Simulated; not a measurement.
# The cost of calculations on Ta5Si

The system is a crystal of composition Ta5Si. A run at the r²SCAN level (6 atoms, 12×12×6 k mesh) took 34 s, on 1 thread of an Intel Xeon Platinum 8488C (Sapphire Rapids). Every run below took under five minutes.

Cell: 6 atoms, space group P-3m1, edges of 4.639, 4.639 and 5.600 Å, angles of 90°, 90° and 120°, 17.40 Å³ per atom. Single points with forces and stress, run with an electronic-structure code. Settings: a 12×12×6 k mesh; no spin polarisation. Hardware for each run: 1 thread of an Intel Xeon Platinum 8488C (Sapphire Rapids).
- PBE (plane waves to 420 eV with PAW; also bands on a path, DOS, Bader charges, populations and fields on a grid): 2.2 min; no gap, pressure 0.0 GPa, largest force 0.001 eV/Å
- r²SCAN (plane waves to 500 eV with PAW): 34 s; no gap, pressure −3.0 GPa, largest force 0.034 eV/Å

No ratio is drawn from the two times, since the runs differ in settings.

The r²SCAN run was launched with `dft run input.yaml --threads 1 --pin off --max-ram 2560MiB --backend cpu --events-out ev --progress --plain --runs-dir out`.

Times are wall-clock times, each measured once on a host shared with other jobs, which makes it rough. The program was a development build of December 2026, and later builds may differ in speed. The results hold for the settings shown, and need not be converged.
